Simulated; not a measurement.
# Timings for C3H10FNSi: PBE0 and B3LYP

C3H10FNSi (SMILES CC[SiH](F)CN) has 16 atoms, and is taken here as neutral and with spin multiplicity 1. A geometry optimisation at the B3LYP/cc-pVDZ level (138 basis functions) took 73 s, on 2 threads of an Arm Neoverse N1.

Neighbour distances at the start include: Si–F 1.56 Å, Si–C 1.86 to 1.88 Å, C–N 1.47 Å, C–C 1.47 Å. Geometry optimisations, run with an electronic-structure code.

| Method | Basis | Energy (hartree) | Dipole (D) | Wall time | Hardware | Notes |
| --- | --- | --- | --- | --- | --- | --- |
| B3LYP | cc-pVDZ (138 functions) | −564.51023 | 1.80 | 73 s | 2 threads, Arm Neoverse N1 |  |
| PBE0-D4 | STO-3G (44 functions) | −557.13165 | 1.62 | 25 s | 1 thread, Arm Neoverse V1 | no search from other starts |

No cost ratio is given, since the runs differ in hardware and settings.

The B3LYP/cc-pVDZ run was launched with `dft run input.yaml --threads 2 --pin off --max-ram 3072MiB --backend cpu --events-out ev --progress --plain --runs-dir out`.

Each time is the wall time of a single run on a host shared with other jobs, which makes it rough. The program was a development build of December 2026, and later builds may differ in speed. Unless noted, its times include a search for a lower state from other starts. Results belong to these settings; their convergence is not shown here.
